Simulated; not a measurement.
# Si24SO47: results and run times by method

The system is a supercell of composition Si24SO47 with a charge of +1 per cell. A run at the HSE06 level (72 atoms, 1×1×1 k mesh) needed 43 s, on one NVIDIA H100 GPU and 4 threads of an AMD EPYC 7R13 (Zen 3), building on an earlier run. Every run below took under a minute.

Cell: 72 atoms, edges of 10.042, 10.042 and 11.019 Å, angles of 90°, 90° and 120°, 13.36 Å³ per atom. Single points with forces, computed with an electronic-structure code. Settings: a 1×1×1 k mesh; spin-polarised; total moment held. Each run used one NVIDIA H100 GPU and 4 threads of an AMD EPYC 7R13 (Zen 3).
- PBE (plane waves to 420 eV with PAW (an earlier set); started from an earlier run): 4.6 s; gap 0.66 eV, largest force 0.021 eV/Å, net moment 1.00 μB
- r²SCAN (plane waves to 500 eV with PAW (an earlier set)): 8.2 s; gap 1.09 eV, largest force 0.489 eV/Å, net moment 1.00 μB
- HSE06 (plane waves to 420 eV with PAW (an earlier set); started from an earlier run; also populations, field gradients and analysis of states): 43 s; gap 2.21 eV, largest force 0.809 eV/Å, net moment 1.00 μB

No ratio to PBE is drawn for r²SCAN or HSE06, since the runs differ in settings. The gap is 1.55 eV wider with HSE06 than with PBE.

Times are wall-clock times, each measured once on a shared host, where other jobs can slow it. Other jobs may have used the GPU too. The program was a development build of December 2026, and later builds may differ in speed. With spin, its times can include a search for a lower state. Gaps lie between the cell's highest filled and lowest empty level on the k mesh. The 1×1×1 mesh is coarse, and a denser one would cost more. Results belong to these settings; their convergence is not shown here.
